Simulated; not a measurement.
# Nb2Sn: results and run times by method

The system is a crystal of composition Nb2Sn. A relaxation of cell and atoms at the r²SCAN level (3 atoms, 6×6×4 k mesh) needed 1.7 min, on 1 thread of an Intel Xeon at 2.5 GHz (Skylake/Cascade Lake).

Starting cell: 3 atoms, space group P-3m1, edges of 3.366, 3.366 and 5.349 Å, angles of 90°, 90° and 120°, 17.49 Å³ per atom. Relaxation of cell and atoms, run with an electronic-structure code. Settings: plane waves to 500 eV with PAW; a 6×6×4 k mesh; no spin polarisation. r²SCAN took 1.7 min on 1 thread of an Intel Xeon at 2.5 GHz (Skylake/Cascade Lake). Result: relaxed volume 20.46 Å³/atom, no gap.

Starting cell: 3 atoms, space group P-3m1, edges of 3.250, 3.250 and 6.528 Å, angles of 90°, 90° and 120°, 19.90 Å³ per atom. Relaxation of cell and atoms, computed with an electronic-structure code. Settings: plane waves to 420 eV with PAW; a 12×12×8 k mesh; no spin polarisation. PBEsol took 29 s on 1 thread of an Intel Xeon 6975P-C (Granite Rapids). Result: relaxed volume 19.87 Å³/atom, no gap.

The r²SCAN run was launched with `dft run input.yaml --threads 1 --pin off --max-ram 2560MiB --backend cpu --events-out ev --progress --plain --runs-dir out`.

Times are wall-clock times, each measured once on a shared host, where other jobs can slow it. The times of the program are those of a development build of December 2026. Results belong to these settings; their convergence is not shown here.
